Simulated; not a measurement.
# Lu3In at 3 levels of theory: results, times and hardware

The system is a crystal of composition Lu3In. A relaxation of cell and atoms at the r²SCAN level (8 atoms, 6×6×6 k mesh) needed 49 s, on 8 threads of an Arm Neoverse V2. Every run below took under a minute.

Starting cell: 8 atoms, space group P6_3/mmc, edges of 6.704, 6.704 and 5.500 Å, angles of 90°, 90° and 120°, 26.76 Å³ per atom. Relaxations of cell and atoms, run with an electronic-structure code. Settings: a 6×6×6 k mesh; no spin polarisation.

| Method | Basis | Relaxed volume (Å³/atom) | Gap (eV) | Wall time | Hardware | Notes |
| --- | --- | --- | --- | --- | --- | --- |
| PBE | PAW, 420 eV | 26.84 | none | 36 s | 8 threads, Arm Neoverse V1 | also fields on a grid |
| PBEsol | PAW, 420 eV | 25.39 | none | 52 s | 8 threads, Arm Neoverse V1 | also fields on a grid |
| r²SCAN | PAW, 500 eV | 26.39 | none | 49 s | 8 threads, Arm Neoverse V2 |  |

No ratio to PBE is drawn for r²SCAN, since the runs differ in hardware and settings.

The r²SCAN run was launched with `dft run input.yaml --threads 8 --pin off --max-ram 14336MiB --backend cpu --events-out ev --progress --plain --runs-dir out`.

Times are wall-clock times, each measured once on a host shared with other jobs, which makes it rough. The program was a development build of December 2026, and later builds may differ in speed. Results belong to these settings; their convergence is not shown here.
